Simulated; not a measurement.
# How long does PBE0 take for C3H9NbS3Se?

C3H9NbS3Se has 17 atoms, and is taken here as neutral and with spin multiplicity 3, which need not be its ground state. A run at the PBE0-D4/def2-SVP level (204 basis functions) needed 50 s, on 4 threads of an Intel Xeon at 2.5 GHz. Every run below took under five minutes.

Neighbour distances: Nb–Se 2.30 Å, Nb–S 2.35 Å, C–S 1.84 Å, C–H 1.11 Å. Single points, computed with an electronic-structure code. Settings: def2-SVP (204 functions); unrestricted; no search from other starts; core potential. Each one ran with 4 threads of an Intel Xeon at 2.5 GHz.
- PBE-D4 (started from an earlier run): 31 s; energy −3771.18211 hartree
- r²SCAN-D4 (started from an earlier run): 68 s; energy −3772.05873 hartree
- PBE0-D4: 50 s; energy −3771.32818 hartree

No ratio to PBE-D4 is drawn for r²SCAN-D4 or PBE0-D4, because of different settings or a start from an earlier run.

The PBE0-D4 run was launched with `dft run in.yaml --threads 4 --pin off --events-out ev --progress --plain --max-ram 4787MiB`.

Times are wall-clock times, each measured once on a host shared with other jobs, which makes it rough. The program was a development build of December 2026, and later builds may differ in speed. Results belong to these settings; their convergence is not shown here.
